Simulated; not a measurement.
What PBE and CCSDT(Q) cost for TaHO2

TaHO2 has 4 atoms, and is taken here as neutral and with spin multiplicity 1. A run at the CCSDT(Q)/def2-TZVPP level (132 basis functions) needed 88 s, on one NVIDIA H100 GPU and 2 threads of an AMD EPYC 7R13 (Zen 3). Every run below took under five minutes.

Neighbour distances: Ta–O 1.72 Å, Ta–H 1.78 Å. Single points, run with an electronic-structure code. Settings: def2-TZVPP (132 functions); core potential.

Method    Energy (hartree)  Correlation energy (hartree)  HOMO–LUMO gap (eV)  Wall time  Hardware                                            Notes
PBE       −208.08868        –                             2.49                3.4 s      1 × NVIDIA H100 + 2 threads, AMD EPYC 7R13 (Zen 3)
r²SCAN    −208.15705        –                             –                   3.5 s      1 × NVIDIA H100 + 2 threads, AMD EPYC 7R13 (Zen 3)
HF        −206.78610        –                             –                   8.0 s      1 thread, AMD EPYC 7R13 (Zen 3)                     unrestricted
B3LYP     −208.21546        –                             –                   3.5 s      1 × NVIDIA H100 + 2 threads, AMD EPYC 7R13 (Zen 3)
PBE0      −208.01674        –                             4.70                4.7 s      1 × NVIDIA H100 + 2 threads, AMD EPYC 7R13 (Zen 3)
ωB97M-V   −208.05652        –                             8.57                3.3 s      1 × NVIDIA H100 + 2 threads, AMD EPYC 7R13 (Zen 3)
B2PLYP    −207.93214        –                             –                   7.0 s      1 × NVIDIA H100 + 2 threads, AMD EPYC 7R13 (Zen 3)  6 frozen orbitals
RPA@PBE   −207.73342        −1.01043                      –                   7.0 s      1 × NVIDIA H100 + 2 threads, AMD EPYC 7R13 (Zen 3)  6 frozen orbitals
CCSD(T)   −207.48006        −0.69395                      –                   4.5 s      1 × NVIDIA H100 + 2 threads, AMD EPYC 7R13 (Zen 3)  6 frozen orbitals
CCSDT(Q)  −207.48166        −0.69555                      –                   88 s       1 × NVIDIA H100 + 2 threads, AMD EPYC 7R13 (Zen 3)  6 frozen orbitals

No ratio to PBE is drawn for the higher levels, because of a GPU on a shared host. CCSDT(Q) lies 1.60 millihartree below CCSD(T).

The CCSDT(Q) run was launched with:
    dft run in.yaml --threads 2 --pin off --events-out ev --progress --plain --max-ram 24576MiB --backend cuda --devices 0, --max-vram 18GiB

Times are wall-clock times, each measured once on a host shared with other jobs, which makes it rough. Other jobs may have used the GPU too. The program was a development build of December 2026, and later builds may differ in speed. Unless noted, its times include a search for a lower state from other starts. Results belong to these settings; their convergence is not shown here.
